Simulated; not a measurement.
# What SVWN5 and CCSD(T) cost for CH3LiO

CH3LiO (SMILES C=O.[LiH]) has 6 atoms, and is taken here as neutral and with spin multiplicity 1. A run at the CCSD(T)/def2-TZVPD level (121 basis functions) needed 20 s, on 1 thread of an Intel Xeon at 2.5 GHz (Skylake/Cascade Lake). Every run below took under a minute.

Neighbour distances: C–O 1.20 Å, C–H 1.11 Å, Li–H 1.60 Å. No bond of normal length joins CH2O and LiH, which come within 2.56 Å. Single points, run with an electronic-structure code. Settings: def2-TZVPD (121 functions). Hardware for each run: 1 thread of an Intel Xeon at 2.5 GHz (Skylake/Cascade Lake).

| Method | Energy (hartree) | Correlation energy (hartree) | Wall time | Notes |
| --- | --- | --- | --- | --- |
| SVWN5 | −121.56228 | – | 2.2 s |  |
| revPBE-D3(BJ) | −122.59828 | – | 3.9 s |  |
| HF | −121.90033 | – | 1.5 s |  |
| B3LYP | −122.64113 | – | 4.8 s |  |
| HSE06-D3(BJ) | −122.46480 | – | 4.8 s |  |
| ωB97X-V | −122.58134 | – | 14 s |  |
| B2PLYP | −122.53247 | – | 7.8 s | 2 frozen orbitals |
| RPA@PBE | −122.62153 | −0.74759 | 9.9 s | 2 frozen orbitals |
| CCSD(T) | −122.38824 | −0.48791 | 20 s | 2 frozen orbitals |

At the same numerical settings on the same kind of machine, HSE06-D3(BJ) took about 2.2 times as long as SVWN5, and B2PLYP about 3.6 times. No ratio to SVWN5 is drawn for RPA@PBE or CCSD(T), because of different settings or searches for a lower state.

The CCSD(T) run was launched with `dft run in.yaml --threads 1 --pin off --max-ram 2610MiB --events-out events.jsonl --progress --plain --runs-dir runs`.

Times are wall-clock times, each measured once on a host shared with other jobs, which makes it rough. The times of the program are those of a development build of December 2026. Unless noted, its times include a search for a lower state from other starts. Results belong to these settings; their convergence is not shown here.
